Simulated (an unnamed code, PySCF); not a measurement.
# ZrSiH3OCl3: results and run times by method

ZrSiH3OCl3 has 9 atoms, and is taken here as neutral and with spin multiplicity 1. A run at the CCSD(T)/def2-SVP level (132 basis functions) finished in 3.3 min in PySCF, on 2 threads of an AMD EPYC 7R43 (Zen 3).

Neighbour distances include: Zr–Cl 2.33 Å, Zr–Si 3.55 Å, Zr–O 1.89 Å, Si–O 1.65 Å. Single points, run with PySCF 2.14.0. Settings: density fitting; core potential. Hardware for each run: 2 threads of an AMD EPYC 7R43 (Zen 3).

| Method | Basis | Energy (hartree) | Correlation energy (hartree) | HOMO–LUMO gap (eV) | Dipole (D) | Wall time | Notes |
| --- | --- | --- | --- | --- | --- | --- | --- |
| PBE-D4 | def2-TZVPP (297 functions) | −1793.84839 | – | 5.15 | 2.10 | 33 s |  |
| SVWN5 | def2-TZVPP (297 functions) | −1788.36981 | – | 5.05 | 2.17 | 25 s |  |
| r²SCAN-D4 | def2-TZVPP (297 functions) | −1794.50428 | – | 5.66 | 2.12 | 49 s |  |
| B3LYP-D4 | def2-TZVPP (297 functions) | −1794.72779 | – | 6.86 | 2.10 | 22 s |  |
| PBE0-D4 | def2-TZVPP (297 functions) | −1793.96087 | – | 7.35 | 2.13 | 20 s |  |
| ωB97M-V | def2-TZVPP (297 functions) | −1794.42798 | – | 11.65 | 2.08 | 1.7 min |  |
| PBE-QIDH | def2-TZVPP (297 functions) | −1793.55513 | – | – | – | 23 s | 21 frozen orbitals |
| MP2 | def2-TZVPP (297 functions) | −1792.30882 | −1.26728 | – | – | 9.3 s | 21 frozen orbitals |
| CCSD(T) | def2-SVP (132 functions) | −1791.35710 | −0.99881 | – | – | 3.3 min | 21 frozen orbitals |

At the same numerical settings on the same kind of machine, ωB97M-V/def2-TZVPP took about 3.0 times as long as PBE-D4/def2-TZVPP, PBE-QIDH/def2-TZVPP about 0.70 times and MP2/def2-TZVPP about 0.28 times. A ratio under one can come from fewer iterations or a quieter host. No ratio to PBE-D4/def2-TZVPP is drawn for CCSD(T)/def2-SVP, since the runs differ in settings.

Neighbour distances include: Zr–Cl 2.33 Å, Zr–Si 3.55 Å, Zr–O 1.89 Å, Si–O 1.65 Å. Single points with forces, run with the unnamed code. Settings: def2-TZVPP (297 functions); core potential.

| Method | Energy (hartree) | Dipole (D) | Hardware |
| --- | --- | --- | --- |
| ωB97M-V | −1794.42788 | 2.08 | 8 threads, Arm Neoverse V1 |
| ωB97M-V | −1794.42788 | 2.08 | 1 × NVIDIA H100 + 2 threads, AMD EPYC 7R13 (Zen 3) |

The CCSD(T)/def2-SVP run was launched with `python input.py`.

Times are wall-clock times, each measured once on a host shared with other jobs, which makes it rough. The unnamed code was a development build of December 2026. Results belong to these settings; their convergence is not shown here.
